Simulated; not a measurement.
# The cost of calculations on C3H10BNO

C3H10BNO (SMILES CCNBOC) has 16 atoms, and is taken here as neutral and with spin multiplicity 1. A run at the CCSD(T)/def2-SVP level (134 basis functions) took 19 s, on 4 threads of an Arm Neoverse V1. Every run below took under a minute.

Neighbour distances include: C–O 1.41 Å, C–N 1.45 Å, B–O 1.37 Å, C–C 1.53 Å. Single points, computed with an electronic-structure code. Hardware for each run: 4 threads of an Arm Neoverse V1.

| Method | Basis | Energy (hartree) | Correlation energy (hartree) | Wall time | Notes |
| --- | --- | --- | --- | --- | --- |
| MP2 | def2-TZVPP (326 functions) | −274.68505 | −1.07333 | 6.0 s | 6 frozen orbitals |
| CCSD(T) | def2-SVP (134 functions) | −274.26298 | −0.96081 | 19 s | 6 frozen orbitals |

No cost ratio is given, since the runs differ in settings.

Another geometry was used too. Neighbour distances include: C–O 1.40 Å, C–N 1.44 Å, B–O 1.36 Å, C–C 1.53 Å. Single point, computed with an electronic-structure code. Settings: def2-SVP (134 functions); no search from other starts. r²SCAN-D4 took 1.6 s on 4 threads of an Arm Neoverse V1. Result: energy −274.87090 hartree.

The CCSD(T)/def2-SVP run was launched with `dft run input.yaml --threads 4 --pin off --max-ram 7830MiB --events-out events.jsonl --progress --plain --runs-dir runs`.

Each time is the wall time of a single run on a shared host, where other jobs can slow it. The program was a development build of December 2026, and later builds may differ in speed. Unless noted, its times include a search for a lower state from other starts. The results hold for the settings shown, and need not be converged.
